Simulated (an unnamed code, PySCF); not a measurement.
# The cost of calculations on C4H7O

C4H7O (SMILES C=C([O-])CC) has 12 atoms, and is taken here with a charge of −1 and with spin multiplicity 1. A run at the CCSD(T)/def2-SVPD level (159 basis functions) took 26 s in the unnamed code, on 4 threads of an Arm Neoverse V1.

Neighbour distances: C–O 1.27 Å, C–C 1.36 to 1.56 Å, C–H 1.08 to 1.10 Å. NMR calculations with field gradients, run with PySCF 2.14.0 (with in-house routines). Settings: density fitting. Each one ran with 1 thread of an Arm Neoverse V2.

| Method | Basis | Mean C shielding (ppm) | Mean H shielding (ppm) | HOMO–LUMO gap (eV) | Notes |
| --- | --- | --- | --- | --- | --- |
| BP86 | pcSseg-0 (59 functions) | 116.9 | 31.70 | 3.72 | also a triplet excitation |
| PBE0 | pcSseg-1 (120 functions) | 114.4 | 30.29 | 5.21 |  |

Another geometry was used too. Neighbour distances: C–O 1.28 Å, C–C 1.39 to 1.55 Å, C–H 1.10 to 1.11 Å. Single points, computed with the unnamed code. Each one ran with 4 threads of an Arm Neoverse V1.

| Method | Basis | Energy (hartree) | Correlation energy (hartree) | Wall time | Notes |
| --- | --- | --- | --- | --- | --- |
| MP2 | def2-TZVPPD (307 functions) | −231.40912 | −0.93902 | 5.1 s | 5 frozen orbitals |
| CCSD(T) | def2-SVPD (159 functions) | −231.08976 | −0.87032 | 26 s | 5 frozen orbitals |

No cost ratio is given, since the runs differ in settings.

Neighbour distances: C–O 1.27 Å, C–C 1.36 to 1.56 Å, C–H 1.08 to 1.10 Å. Single point, computed with the unnamed code. Settings: def2-SVPD (159 functions); no search from other starts. r²SCAN-D4 took 1.7 s on 4 threads of an Arm Neoverse V1. Result: energy −231.57182 hartree.

The CCSD(T)/def2-SVPD run was launched with `dft run input.yaml --threads 4 --pin off --max-ram 7830MiB --events-out events.jsonl --progress --plain --runs-dir runs`.

Times are wall-clock times, each measured once on a host shared with other jobs, which makes it rough. The times of the unnamed code are those of a development build of December 2026. Unless noted, its times include a search for a lower state from other starts. Results belong to these settings; their convergence is not shown here.
